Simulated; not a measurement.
# The cost of calculations on MoOF4

MoOF4 has 6 atoms, and is taken here as neutral and with spin multiplicity 3, which need not be its ground state. A run at the PBE0-D4/def2-TZVP level (195 basis functions) finished in 16 s, on 4 threads of an Arm Neoverse V2. Every run below took under a minute.

Neighbour distances: Mo–F 1.85 Å, Mo–O 1.67 Å. Single points, run with an electronic-structure code. Settings: def2-TZVP (195 functions); unrestricted; no search from other starts; core potential. Each one ran with 4 threads of an Arm Neoverse V2.

| Method | Energy (hartree) | Wall time | Notes |
| --- | --- | --- | --- |
| PBE-D4 | −542.70499 | 12 s | started from an earlier run |
| r²SCAN-D4 | −542.95049 | 30 s | started from an earlier run |
| PBE0-D4 | −542.60804 | 16 s |  |

No ratio to PBE-D4 is drawn for r²SCAN-D4 or PBE0-D4, because of different settings or a start from an earlier run.

The PBE0-D4 run was launched with `dft run in.yaml --threads 4 --pin off --events-out ev --progress --plain --max-ram 3916MiB`.

Times are wall-clock times, each measured once on a shared host, where other jobs can slow it. The times of the program are those of a development build of December 2026. The results hold for the settings shown, and need not be converged.
